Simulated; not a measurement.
# C3H4ClFNa at 4 levels of theory: results, times and hardware

C3H4ClFNa has 10 atoms, and is taken here with a charge of +1 and with spin multiplicity 1. A run at the CCSD(T)/def2-SVP level (109 basis functions) needed 17 s, on 2 threads of an Arm Neoverse V1. Every run below took under a minute.

Neighbour distances include: Na–Cl 2.73 Å, C–Cl 1.88 Å, Na–F 2.24 Å, C–F 1.41 Å. Single points, run with an electronic-structure code. Each one ran with 2 threads of an Arm Neoverse V1.

| Method | Basis | Energy (hartree) | Correlation energy (hartree) | HOMO–LUMO gap (eV) | Wall time | Notes |
| --- | --- | --- | --- | --- | --- | --- |
| PBE0 | def2-SVPD (160 functions) | −838.03119 | – | 6.88 | 6.6 s | also forces |
| MP2 | def2-TZVPP (254 functions) | −837.73532 | −1.08750 | – | 8.4 s | 10 frozen orbitals |
| CCSD(T) | def2-SVP (109 functions) | −836.97285 | −0.79026 | – | 17 s | 10 frozen orbitals |

No ratio to PBE0/def2-SVPD is drawn for MP2/def2-TZVPP or CCSD(T)/def2-SVP, since the runs differ in settings.

Another geometry was used too. Neighbour distances include: Na–Cl 2.59 Å, C–Cl 1.78 Å, Na–F 2.02 Å, C–F 1.40 Å. Single point, run with an electronic-structure code. Settings: def2-SVP (109 functions); no search from other starts. r²SCAN-D4 took 2.8 s on 2 threads of an Arm Neoverse V1. Result: energy −838.32810 hartree.

The CCSD(T)/def2-SVP run was launched with `dft run input.yaml --threads 2 --pin off --max-ram 4350MiB --events-out events.jsonl --progress --plain --runs-dir runs`.

Each time is the wall time of a single run on a shared host, where other jobs can slow it. The times of the program are those of a development build of December 2026. Unless noted, its times include a search for a lower state from other starts. The results hold for the settings shown, and need not be converged.
